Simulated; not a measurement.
# The cost of calculations on CH7BFNSi

CH7BFNSi (SMILES B[SiH](F)CN) has 12 atoms, and is taken here as neutral and with spin multiplicity 1. A geometry optimisation at the B3LYP-D4/STO-3G level (36 basis functions) finished in 77 s, on 1 thread of an Arm Neoverse V1. Every run below took under five minutes.

Neighbour distances at the start include: Si–F 1.66 Å, Si–C 1.89 Å, B–Si 1.92 Å, C–N 1.39 Å. Geometry optimisations, run with an electronic-structure code.
- PBE-D4 (def2-SVP, 109 functions): 29 s on 4 threads of an AMD EPYC 7R43 (Zen 3); energy −510.63013 hartree, dipole 4.69 D
- B3LYP-D4 (STO-3G, 36 functions; no search from other starts): 77 s on 1 thread of an Arm Neoverse V1; energy −504.98822 hartree, dipole 4.38 D

No ratio is drawn from the two times, since the runs differ in hardware and settings.

The B3LYP-D4/STO-3G run was launched with `dft run input.yaml --threads 1 --pin off --max-ram 2048MiB --backend cpu --events-out ev --progress --plain --runs-dir out`.

Times are wall-clock times, each measured once on a shared host, where other jobs can slow it. The program was a development build of December 2026, and later builds may differ in speed. Unless noted, its times include a search for a lower state from other starts. Results belong to these settings; their convergence is not shown here.
